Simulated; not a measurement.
# GeSi2H3S at 4 levels of theory: results, times and hardware

GeSi2H3S (SMILES [SiH3][Si]1=[Ge]=[S+]1) has 7 atoms, and is taken here with a charge of +1 and with spin multiplicity 1. A run at the CCSD(T)/def2-SVP level (101 basis functions) finished in 4.5 s, on 2 threads of an Intel Xeon 6975P-C (Granite Rapids). Every run below took under ten seconds.

Neighbour distances include: Ge–S 2.33 Å, Ge–Si 2.45 Å, Si–S 2.11 Å, Si–Si 2.40 Å. Single points, run with an electronic-structure code. Each run used 2 threads of an Intel Xeon 6975P-C (Granite Rapids).
- PBE0 (def2-TZVPD, 213 functions; also forces): 5.1 s; energy −3055.12724 hartree, HOMO–LUMO gap 3.73 eV
- MP2 (def2-TZVPP, 216 functions; 24 frozen orbitals): 5.7 s; energy −3052.92085 hartree, correlation energy −0.60873 hartree
- CCSD(T) (def2-SVP, 101 functions; 24 frozen orbitals): 4.5 s; energy −3052.27276 hartree, correlation energy −0.57186 hartree

No ratio to PBE0/def2-TZVPD is drawn for MP2/def2-TZVPP or CCSD(T)/def2-SVP, since the runs differ in settings.

Another geometry was used too. Neighbour distances include: Ge–S 2.19 Å, Ge–Si 2.51 Å, Si–S 2.25 Å, Si–Si 2.43 Å. Single point, computed with an electronic-structure code. Settings: def2-SVP (101 functions); no search from other starts. r²SCAN-D4 took 1.1 s on 2 threads of an Intel Xeon 6975P-C (Granite Rapids). Result: energy −3055.07443 hartree, HOMO–LUMO gap 2.49 eV.

The CCSD(T)/def2-SVP run was launched with `dft run input.yaml --threads 2 --pin off --max-ram 4350MiB --events-out events.jsonl --progress --plain --runs-dir runs`.

Times are wall-clock times, each measured once on a host shared with other jobs, which makes it rough. The times of the program are those of a development build of December 2026. Unless noted, its times include a search for a lower state from other starts. The results hold for the settings shown, and need not be converged.
